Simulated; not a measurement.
# The cost of calculations on CH5GeNZn

CH5GeNZn has 9 atoms, and is taken here as neutral and with spin multiplicity 3, which need not be its ground state. A run at the PBE0/def2-TZVPD level (224 basis functions) took 11 s, on 2 threads of an Intel Xeon 6975P-C (Granite Rapids). Every run below took under a minute.

Neighbour distances include: Ge–N 1.82 Å, Ge–C 2.01 Å, Zn–N 1.83 Å, Zn–H 1.51 Å. Single point, run with an electronic-structure code. Settings: def2-TZVPD (224 functions); unrestricted. PBE0 took 11 s on 2 threads of an Intel Xeon 6975P-C (Granite Rapids). Result: energy −3951.58772 hartree.

Another geometry was used too. Neighbour distances include: Ge–N 1.80 Å, Ge–C 2.05 Å, Zn–N 1.84 Å, Zn–H 1.49 Å. Single point, run with an electronic-structure code. Settings: def2-SVP (116 functions); unrestricted; no search from other starts. r²SCAN-D4 took 2.5 s on 2 threads of an Intel Xeon 6975P-C (Granite Rapids). Result: energy −3951.50306 hartree.

The PBE0/def2-TZVPD run was launched with `dft run input.yaml --threads 2 --pin off --max-ram 4350MiB --events-out events.jsonl --progress --plain --runs-dir runs`.

Each time is the wall time of a single run on a host shared with other jobs, which makes it rough. The program was a development build of December 2026, and later builds may differ in speed. Unless noted, its times include a search for a lower state from other starts. The results hold for the settings shown, and need not be converged.
